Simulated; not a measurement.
What PBE and CCSD(T) cost for C3H5Al

C3H5Al has 9 atoms, and is taken here as neutral and with spin multiplicity 1. A run at the CCSD(T)/def2-TZVPP level (205 basis functions) needed 17 s, on 2 threads of an AMD EPYC 9R45 (Zen 5).

Neighbour distances: Al–C 1.97 Å, C–C 1.48 to 1.52 Å, C–H 1.08 to 1.09 Å. Single points, run with an electronic-structure code. Settings: def2-TZVPP (205 functions). Hardware for each run: 2 threads of an AMD EPYC 9R45 (Zen 5).

Method     Energy (hartree)  Correlation energy (hartree)  HOMO–LUMO gap (eV)  Wall time  Notes
PBE-D4     −359.44696        –                             –                   0.95 s
r²SCAN-D4  −359.63332        –                             –                   1.8 s
B3LYP-D4   −359.77692        –                             –                   1.1 s
PBE0-D4    −359.48560        –                             4.19                1.2 s
ωB97M-V    −359.66475        –                             –                   3.6 s
CCSD(T)    −359.03835        −0.62486                      –                   17 s       8 frozen orbitals

On like hardware and at like settings, ωB97M-V took about 2.1 times as long as r²SCAN-D4, and CCSD(T) about 9.7 times.

The CCSD(T) run was launched with:
    dft run in.yaml --threads 2 --pin off --events-out ev --progress --plain --max-ram 4352MiB

Each time is the wall time of a single run on a shared host, where other jobs can slow it. The times of the program are those of a development build of December 2026. Unless noted, its times include a search for a lower state from other starts. Results belong to these settings; their convergence is not shown here.
